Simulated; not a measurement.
# How long does PBE0 take for CBrFSi?

CBrFSi (SMILES F[Si]#CBr) has 4 atoms, and is taken here as neutral and with spin multiplicity 3, which need not be its ground state. A run at the PBE0/def2-TZVPD level (177 basis functions) took 11 s, on 1 thread of an Intel Xeon 6975P-C (Granite Rapids). Every run below took under a minute.

Neighbour distances: C–Br 1.81 Å, Si–F 1.62 Å, Si–C 1.73 Å. Single point, run with an electronic-structure code. Settings: def2-TZVPD (177 functions); unrestricted. PBE0 took 11 s on 1 thread of an Intel Xeon 6975P-C (Granite Rapids). Result: energy −3001.00962 hartree.

Another geometry was used too. Neighbour distances: C–Br 1.92 Å, Si–F 1.60 Å, Si–C 1.72 Å. Single point, run with an electronic-structure code. Settings: def2-SVP (78 functions); unrestricted; no search from other starts. r²SCAN-D4 took 2.5 s on 1 thread of an Intel Xeon 6975P-C (Granite Rapids). Result: energy −3000.82749 hartree.

The PBE0/def2-TZVPD run was launched with `dft run input.yaml --threads 1 --pin off --max-ram 2610MiB --events-out events.jsonl --progress --plain --runs-dir runs`.

Times are wall-clock times, each measured once on a shared host, where other jobs can slow it. The times of the program are those of a development build of December 2026. Unless noted, its times include a search for a lower state from other starts. The results hold for the settings shown, and need not be converged.
